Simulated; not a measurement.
Nb4O10 at 3 levels of theory: results, times and hardware

Nb4O10 has 14 atoms, and is taken here with a charge of −1 and with spin multiplicity 2. A run at the PBE0-D4/def2-SVP level (264 basis functions) needed 37 s, on 4 threads of an Intel Xeon 6975P-C (Granite Rapids). Every run below took under a minute.

Neighbour distances: Nb–Nb 3.38 Å, Nb–O 1.72 to 1.94 Å. Single points, run with an electronic-structure code. Settings: def2-SVP (264 functions); unrestricted; no search from other starts; core potential. Hardware for each run: 4 threads of an Intel Xeon 6975P-C (Granite Rapids).

Method   Energy (hartree)  Wall time  Notes
LDA      −974.97413        17 s       started from an earlier run
PBE-D4   −979.99792        21 s       started from an earlier run
PBE0-D4  −979.72965        37 s

No ratio to PBE-D4 is drawn for PBE0-D4, since the runs differ in settings.

The PBE0-D4 run was launched with:
    dft run in.yaml --threads 4 --pin off --events-out ev --progress --plain --max-ram 6963MiB

Each time is the wall time of a single run on a host shared with other jobs, which makes it rough. The times of the program are those of a development build of December 2026. Results belong to these settings; their convergence is not shown here.
